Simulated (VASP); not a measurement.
# The cost of calculations on Mg2Sn3O8

The system is a periodic cell of composition Mg2Sn3O8. A run at the r²SCAN level (26 atoms, 5×5×3 k mesh) needed 22 min in VASP, with 1 MPI rank on an Intel Xeon 6975P-C (Granite Rapids).

Cell: 26 atoms, space group P6_3mc, edges of 6.318, 6.318 and 9.543 Å, angles of 90°, 90° and 120°, 12.69 Å³ per atom. Single points with forces, stress and field gradients, run with VASP 6.6.1. Settings: plane waves to 520 eV with PAW (Mg, O, Sn_d); a 5×5×3 k mesh; no spin polarisation.

| Method | Gap (eV) | Pressure (GPa) | Largest force (eV/Å) | Wall time | Hardware |
| --- | --- | --- | --- | --- | --- |
| PBE | 1.92 | −0.5 | 0.064 | 9.3 min | 1 MPI rank, AMD EPYC 9R45 (Zen 5) |
| r²SCAN | 2.51 | −6.6 | 0.461 | 22 min | 1 MPI rank, Intel Xeon 6975P-C (Granite Rapids) |

No cost ratio is given, since the runs differ in hardware and settings. The gap is 0.59 eV wider with r²SCAN than with PBE. The time of r²SCAN includes a first step with PBE, which took 5.1 min.

Each step of the r²SCAN run was launched with `mpirun -np 1 vasp_std > vasp.out`.

Times are wall-clock times, each measured once on a host shared with other jobs, which makes it rough. Gaps are read on the k mesh, which can miss the band edges. Results belong to these settings; their convergence is not shown here.
